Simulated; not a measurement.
# CH5AlN: results and run times by method

CH5AlN has 8 atoms, and is taken here with a charge of −1 and with spin multiplicity 1. A run at the CCSD(T)/def2-TZVPPD level (207 basis functions) needed 37 s, on 2 threads of an Intel Xeon Platinum 8259CL (Cascade Lake). Every run below took under a minute.

Neighbour distances: Al–N 1.84 Å, Al–C 2.05 Å, N–H 1.01 Å, C–H 1.10 Å. Single points, computed with an electronic-structure code. Settings: def2-TZVPPD (207 functions). Hardware for each run: 2 threads of an Intel Xeon Platinum 8259CL (Cascade Lake).
- PBE-D4: 2.4 s; energy −338.11944 hartree
- r²SCAN-D4: 3.7 s; energy −338.29011 hartree
- B3LYP-D4: 2.9 s; energy −338.41784 hartree
- PBE0-D4: 2.9 s; energy −338.14831 hartree, HOMO–LUMO gap 3.46 eV
- ωB97M-V: 8.5 s; energy −338.30840 hartree
- CCSD(T) (7 frozen orbitals): 37 s; energy −337.74617 hartree, correlation energy −0.54857 hartree

On like hardware and at like settings, r²SCAN-D4 took about 1.5 times as long as PBE-D4, ωB97M-V about 3.5 times and CCSD(T) about 15 times. The highest filled level lies above zero in at least one run, where the extra charge is then held only by the finite basis.

The CCSD(T) run was launched with `dft run in.yaml --threads 2 --pin off --events-out ev --progress --plain --max-ram 4352MiB`.

Times are wall-clock times, each measured once on a host shared with other jobs, which makes it rough. The program was a development build of December 2026, and later builds may differ in speed. Unless noted, its times include a search for a lower state from other starts. Results belong to these settings; their convergence is not shown here.
